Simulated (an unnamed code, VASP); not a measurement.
# How long does r²SCAN take for Mg3MnO4?

The system is a crystal of composition Mg3MnO4. A run at the r²SCAN level (8 atoms, 6×6×6 k mesh) needed 22 s in the unnamed code, on 1 thread of an Intel Xeon Platinum 8375C (Ice Lake).

Cell: 8 atoms, space group Pm-3m, edges of 4.050 Å, angles of 90°, 8.30 Å³ per atom. Single point with populations, computed with VASP 6.6.1. Settings: plane waves to 520 eV with PAW (Mg, Mn_pv, O); a 1×1×1 k mesh; spin-polarised; PBE. Result: pressure 59.4 GPa, net moment 5.00 μB.

Another cell: 8 atoms, space group Pm-3m, edges of 4.327 Å, angles of 90°, 10.12 Å³ per atom. Single point with forces, stress, populations and fields on a grid, computed with the unnamed code. Settings: plane waves to 500 eV with PAW; a 6×6×6 k mesh; spin-polarised. r²SCAN took 22 s on 1 thread of an Intel Xeon Platinum 8375C (Ice Lake). Result: gap 0.61 eV, pressure −5.1 GPa, net moment 5.00 μB.

The r²SCAN run was launched with `dft run input.yaml --threads 1 --pin off --max-ram 2560MiB --backend cpu --events-out ev --progress --plain --runs-dir out`.

Each time is the wall time of a single run on a host shared with other jobs, which makes it rough. The times of the unnamed code are those of a development build of December 2026. With spin, its times can include a search for a lower state. Gaps are read on the k mesh, which can miss the band edges. The 1×1×1 mesh is coarse. Some runs may not have reached the lowest state. The results hold for the settings shown, and need not be converged.
